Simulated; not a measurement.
# How long does HSE06 take for Si48C47H?

The system is a supercell of composition Si48C47H with a charge of +2 per cell. A run at the HSE06 level (96 atoms, 1×1×1 shifted k mesh) finished in 38 s, on one NVIDIA H100 GPU and 4 threads of an AMD EPYC 7R13 (Zen 3), building on an earlier run. Every run below took under a minute.

Cell: 96 atoms, edges of 10.718, 10.718 and 10.129 Å, angles of 90°, 90° and 120°, 10.50 Å³ per atom. Single points with forces, computed with an electronic-structure code. Settings: spin-polarised; total moment held. Each run used one NVIDIA H100 GPU and 4 threads of an AMD EPYC 7R13 (Zen 3).

| Method | Basis | k mesh | Gap (eV) | Largest force (eV/Å) | Net moment (μB) | Wall time | Notes |
| --- | --- | --- | --- | --- | --- | --- | --- |
| PBE | PAW (an earlier set), 420 eV | 2×2×2 shifted | 0.37 | 0.074 | 1.00 | 15 s | started from an earlier run; also populations, field gradients and analysis of states |
| r²SCAN | PAW (an earlier set), 500 eV | 1×1×1 shifted | 0.81 | 0.200 | 1.00 | 2.9 s |  |
| HSE06 | PAW (an earlier set), 420 eV | 1×1×1 shifted | – | 0.176 | – | 38 s | started from an earlier run; also populations, field gradients and analysis of states |

No ratio to PBE is drawn for r²SCAN or HSE06, since the runs differ in settings. At one k point in this cell, the results of HSE06 may be off.

Each time is the wall time of a single run on a shared host, where other jobs can slow it. Other jobs may have used the GPU too. The program was a development build of December 2026, and later builds may differ in speed. With spin, its times can include a search for a lower state. Gaps lie between the cell's highest filled and lowest empty level on the k mesh. Results belong to these settings; their convergence is not shown here.
